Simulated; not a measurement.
# Timings for C6H8O3Zr: BLYP, CCSD(T) and more

C6H8O3Zr (SMILES [OH][Zr]([OH])([OH])[c]1ccccc1) has 18 atoms, and is taken here as neutral and with spin multiplicity 1. A run at the CCSD(T)/def2-TZVPP level (447 basis functions) finished in 69 s, on one NVIDIA H100 GPU and 4 threads of an AMD EPYC 7R13 (Zen 3).

Neighbour distances include: Zr–O 1.92 to 1.93 Å, Zr–C 2.24 Å, C–C 1.39 to 1.40 Å, O–H 0.95 Å. Single points, computed with an electronic-structure code. Settings: core potential. Each run used one NVIDIA H100 GPU and 4 threads of an AMD EPYC 7R13 (Zen 3).

| Method | Basis | Energy (hartree) | Correlation energy (hartree) | HOMO–LUMO gap (eV) | Dipole (D) | Wall time | Notes |
| --- | --- | --- | --- | --- | --- | --- | --- |
| BLYP-D4 | def2-TZVPP (447 functions) | −506.45880 | – | 4.30 | – | 5.0 s |  |
| revPBE-D4 | def2-TZVPP (447 functions) | −506.52788 | – | 4.30 | – | 4.4 s |  |
| B97M-V | def2-TZVPP (447 functions) | −506.53268 | – | 4.75 | – | 4.8 s |  |
| r²SCAN-D4 | def2-TZVPP (447 functions) | −506.36192 | – | 4.67 | 2.51 | 6.0 s | also forces |
| HSE06-D4 | def2-TZVPP (447 functions) | −506.02925 | – | 5.47 | – | 4.1 s |  |
| LC-ωPBE | def2-TZVPP (447 functions) | −506.27944 | – | 10.68 | – | 5.5 s |  |
| PBE0-D4 | def2-TZVPP (447 functions) | −506.05469 | – | 6.24 | – | 4.0 s |  |
| B2PLYP | def2-TZVPP (447 functions) | −506.14656 | – | – | – | 4.5 s | 9 frozen orbitals |
| MP2 | def2-QZVPP (834 functions) | −505.59873 | −2.19091 | – | – | 13 s | 9 frozen orbitals |
| RPA@PBE | def2-TZVPP (447 functions) | −506.36388 | −3.09953 | – | – | 7.0 s | 9 frozen orbitals |
| CCSD(T) | def2-TZVPP (447 functions) | −505.51515 | −2.13176 | – | – | 69 s | 9 frozen orbitals |

No ratio to BLYP-D4/def2-TZVPP is drawn for the higher levels, because of different settings or a GPU on a shared host.

The CCSD(T)/def2-TZVPP run was launched with `dft run in.yaml --threads 4 --pin off --events-out ev --progress --plain --max-ram 46080MiB --backend cuda --devices 0, --max-vram 37GiB`.

Times are wall-clock times, each measured once on a host shared with other jobs, which makes it rough. Other jobs may have used the GPU too. The program was a development build of December 2026, and later builds may differ in speed. Unless noted, its times include a search for a lower state from other starts. Results belong to these settings; their convergence is not shown here.
